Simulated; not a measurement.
# What PBE and CCSD(T) cost for C2H5OSi

C2H5OSi has 9 atoms, and is taken here with a charge of +1 and with spin multiplicity 1. A run at the CCSD(T)/def2-TZVPP level (205 basis functions) took 22 s, on 2 threads of an Intel Xeon 6975P-C (Granite Rapids). Every run below took under a minute.

Neighbour distances include: Si–C 1.73 Å, C–C 1.22 Å, Si–H 1.47 Å, O–H 0.96 Å. No bond of normal length joins C2H3Si and H2O, which come within 1.77 Å. Single points, computed with an electronic-structure code. Settings: def2-TZVPP (205 functions). Each run used 2 threads of an Intel Xeon 6975P-C (Granite Rapids).
- PBE-D4: 1.2 s; energy −443.29781 hartree
- r²SCAN-D4: 1.9 s; energy −443.51438 hartree
- B3LYP-D4: 1.5 s; energy −443.66856 hartree
- PBE0-D4: 1.4 s; energy −443.32795 hartree, HOMO–LUMO gap 4.15 eV
- ωB97M-V: 3.7 s; energy −443.54803 hartree
- CCSD(T) (8 frozen orbitals): 22 s; energy −442.88617 hartree, correlation energy −0.71334 hartree

At the same numerical settings on the same kind of machine, r²SCAN-D4 took about 1.5 times as long as PBE-D4, ωB97M-V about 2.9 times and CCSD(T) about 18 times.

The CCSD(T) run was launched with `dft run in.yaml --threads 2 --pin off --events-out ev --progress --plain --max-ram 4352MiB`.

Each time is the wall time of a single run on a shared host, where other jobs can slow it. The times of the program are those of a development build of December 2026. Unless noted, its times include a search for a lower state from other starts. Results belong to these settings; their convergence is not shown here.
